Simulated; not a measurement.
# How long does PBE0 take for C3H6OS?

C3H6OS (SMILES CC(=O)CS) has 11 atoms, and is taken here as neutral and with spin multiplicity 3, which need not be its ground state. A run at the PBE0/def2-TZVPD level (251 basis functions) finished in 16 s, on 2 threads of an Intel Xeon at 2.7 GHz. Every run below took under a minute.

Neighbour distances include: C–S 1.82 Å, C–O 1.21 Å, C–C 1.51 to 1.53 Å, S–H 1.36 Å. Single point, run with an electronic-structure code. Settings: def2-TZVPD (251 functions); unrestricted. PBE0 took 16 s on 2 threads of an Intel Xeon at 2.7 GHz. Result: energy −590.92235 hartree.

Another geometry was used too. Neighbour distances include: C–S 1.82 Å, C–O 1.20 Å, C–C 1.50 to 1.51 Å, S–H 1.33 Å. Single point, run with an electronic-structure code. Settings: def2-SVP (104 functions); unrestricted; no search from other starts. r²SCAN-D4 took 3.9 s on 2 threads of an Intel Xeon at 2.7 GHz. Result: energy −590.78783 hartree.

The PBE0/def2-TZVPD run was launched with `dft run input.yaml --threads 2 --pin off --max-ram 4350MiB --events-out events.jsonl --progress --plain --runs-dir runs`.

Times are wall-clock times, each measured once on a host shared with other jobs, which makes it rough. The program was a development build of December 2026, and later builds may differ in speed. Unless noted, its times include a search for a lower state from other starts. Results belong to these settings; their convergence is not shown here.
